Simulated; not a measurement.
# What PBE and CCSD(T) cost for CH2BClF

CH2BClF has 6 atoms, and is taken here with a charge of −1 and with spin multiplicity 1. A run at the CCSD(T)/def2-TZVPPD level (199 basis functions) needed 64 s, on 2 threads of an Intel Xeon Platinum 8259CL (Cascade Lake). Every run below took under five minutes.

Neighbour distances include: C–Cl 1.72 Å, B–F 1.39 Å, B–C 1.45 Å, Cl–H 1.41 Å. Single points, run with an electronic-structure code. Settings: def2-TZVPPD (199 functions). Each one ran with 2 threads of an Intel Xeon Platinum 8259CL (Cascade Lake).

| Method | Energy (hartree) | Correlation energy (hartree) | HOMO–LUMO gap (eV) | Wall time | Notes |
| --- | --- | --- | --- | --- | --- |
| PBE-D4 | −623.83919 | – | – | 2.8 s |  |
| r²SCAN-D4 | −624.08965 | – | – | 3.7 s |  |
| B3LYP-D4 | −624.23074 | – | – | 3.5 s |  |
| PBE0-D4 | −623.86878 | – | 2.89 | 3.1 s |  |
| ωB97M-V | −624.11453 | – | – | 9.0 s |  |
| CCSD(T) | −623.40454 | −0.81480 | – | 64 s | 8 frozen orbitals |

At the same numerical settings on the same kind of machine, r²SCAN-D4 took about 1.3 times as long as PBE-D4, ωB97M-V about 3.2 times and CCSD(T) about 23 times. The highest filled level lies above zero in at least one run, where the extra charge is then held only by the finite basis.

The CCSD(T) run was launched with `dft run in.yaml --threads 2 --pin off --events-out ev --progress --plain --max-ram 4352MiB`.

Times are wall-clock times, each measured once on a host shared with other jobs, which makes it rough. The times of the program are those of a development build of December 2026. Unless noted, its times include a search for a lower state from other starts. Results belong to these settings; their convergence is not shown here.
